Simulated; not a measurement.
# What PBE and CCSD(T) cost for Si4H11OF

Si4H11OF has 17 atoms, and is taken here as neutral and with spin multiplicity 1. A run at the CCSD(T)/def2-TZVPP level (384 basis functions) needed 9.5 s, on one NVIDIA H100 GPU and 4 threads of an AMD EPYC 7R13 (Zen 3). Every run below took under ten seconds.

Neighbour distances include: Si–Si 2.34 Å, Si–F 1.64 Å, Si–O 1.84 Å, Si–H 1.48 to 1.50 Å. No bond of normal length joins Si3H8OF and SiH3, which come within 2.08 Å. The geometry comes from a search for a transition state. Single points, run with an electronic-structure code.

| Method | Basis | Energy (hartree) | Correlation energy (hartree) | HOMO–LUMO gap (eV) | Wall time | Hardware | Notes |
| --- | --- | --- | --- | --- | --- | --- | --- |
| LDA | def2-TZVPP (384 functions) | −1333.87784 | – | – | 3.2 s | 1 × NVIDIA H100 + 4 threads, AMD EPYC 7R13 (Zen 3) |  |
| PBE-D4 | def2-TZVPP (384 functions) | −1338.99564 | – | – | 3.9 s | 1 × NVIDIA H100 + 4 threads, AMD EPYC 7R13 (Zen 3) |  |
| B97M-V | def2-TZVPP (384 functions) | −1339.41308 | – | – | 6.0 s | 1 × NVIDIA H100 + 4 threads, AMD EPYC 7R13 (Zen 3) |  |
| r²SCAN-D4 | def2-TZVPP (384 functions) | −1339.58632 | – | – | 4.0 s | 1 × NVIDIA H100 + 4 threads, AMD EPYC 7R13 (Zen 3) |  |
| HF | STO-3G (57 functions) | −1320.57404 | – | – | 0.25 s | 4 threads, AMD EPYC 7R13 (Zen 3) |  |
| B3LYP-D4 | def2-TZVPP (384 functions) | −1339.88686 | – | – | 2.6 s | 1 × NVIDIA H100 + 4 threads, AMD EPYC 7R13 (Zen 3) |  |
| PBE0-D4 | def2-TZVPP (384 functions) | −1339.11152 | – | 5.22 | 3.1 s | 1 × NVIDIA H100 + 4 threads, AMD EPYC 7R13 (Zen 3) |  |
| ωB97M-V | def2-TZVPP (384 functions) | −1339.60075 | – | – | 4.0 s | 1 × NVIDIA H100 + 4 threads, AMD EPYC 7R13 (Zen 3) |  |
| PBE-QIDH | def2-TZVPP (384 functions) | −1338.73103 | – | – | 3.5 s | 1 × NVIDIA H100 + 4 threads, AMD EPYC 7R13 (Zen 3) | 22 frozen orbitals |
| MP2 | def2-QZVPP (724 functions) | −1337.69903 | −1.12805 | – | 6.0 s | 1 × NVIDIA H100 + 4 threads, AMD EPYC 7R13 (Zen 3) | 22 frozen orbitals |
| RPA@PBE | def2-TZVPP (384 functions) | −1338.25083 | −1.82569 | – | 3.7 s | 1 × NVIDIA H100 + 4 threads, AMD EPYC 7R13 (Zen 3) | 22 frozen orbitals |
| CCSD(T) | def2-TZVPP (384 functions) | −1337.69220 | −1.16547 | – | 9.5 s | 1 × NVIDIA H100 + 4 threads, AMD EPYC 7R13 (Zen 3) | 22 frozen orbitals |

No ratio to PBE-D4/def2-TZVPP is drawn for the higher levels, because of different settings or a GPU on a shared host.

The CCSD(T)/def2-TZVPP run was launched with `dft run in.yaml --threads 4 --pin off --events-out ev --progress --plain --max-ram 41984MiB --backend cuda --devices 0, --max-vram 37GiB`.

Times are wall-clock times, each measured once on a shared host, where other jobs can slow it. Other jobs may have used the GPU too. The program was a development build of December 2026, and later builds may differ in speed. Unless noted, its times include a search for a lower state from other starts. The results hold for the settings shown, and need not be converged.
